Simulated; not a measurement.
# How long does r²SCAN take for ZrAg2Cd?

The system is a crystal of composition ZrAg2Cd. A relaxation of cell and atoms at the r²SCAN level (4 atoms, 12×12×12 k mesh) finished in 96 s, on 1 thread of an Arm Neoverse V2.

Starting cell: 4 atoms, space group Fm-3m, edges of 4.754 Å, angles of 60°, 19.00 Å³ per atom. Relaxations of cell and atoms, computed with an electronic-structure code. Settings: a 12×12×12 k mesh; no spin polarisation.

| Method | Basis | Relaxed volume (Å³/atom) | Gap (eV) | Wall time | Hardware |
| --- | --- | --- | --- | --- | --- |
| PBE | PAW, 420 eV | 19.41 | none | 37 s | 1 thread, Intel Xeon Platinum 8488C (Sapphire Rapids) |
| r²SCAN | PAW, 500 eV | 18.95 | none | 96 s | 1 thread, Arm Neoverse V2 |

No ratio is drawn from the two times, since the runs differ in hardware and settings.

The r²SCAN run was launched with `dft run input.yaml --threads 1 --pin off --max-ram 2560MiB --backend cpu --events-out ev --progress --plain --runs-dir out`.

Times are wall-clock times, each measured once on a host shared with other jobs, which makes it rough. The program was a development build of December 2026, and later builds may differ in speed. Results belong to these settings; their convergence is not shown here.
